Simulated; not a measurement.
# How long does r²SCAN take for CH5AlBe?

CH5AlBe (SMILES [CH3][BeH-][AlH+]) has 8 atoms, and is taken here as neutral and with spin multiplicity 1. A run at the r²SCAN-D4/def2-SVP level (66 basis functions) finished in 0.87 s, on 2 threads of an Intel Xeon Platinum 8259CL (Cascade Lake).

Neighbour distances include: Be–Al 2.25 Å, Be–C 1.80 Å, Al–H 1.65 Å, C–H 1.09 to 1.10 Å. Single points, computed with an electronic-structure code. Each one ran with 2 threads of an Intel Xeon Platinum 8259CL (Cascade Lake).
- r²SCAN-D4 (def2-SVP, 66 functions; no search from other starts): 0.87 s; energy −297.99622 hartree
- HF (STO-3G, 24 functions): 0.10 s; energy −293.69214 hartree

No ratio is drawn from the two times, since the runs differ in settings.

The r²SCAN-D4/def2-SVP run was launched with `dft run input.yaml --threads 2 --pin off --max-ram 4350MiB --events-out events.jsonl --progress --plain --runs-dir runs`.

Times are wall-clock times, each measured once on a host shared with other jobs, which makes it rough. The program was a development build of December 2026, and later builds may differ in speed. Unless noted, its times include a search for a lower state from other starts. Results belong to these settings; their convergence is not shown here.
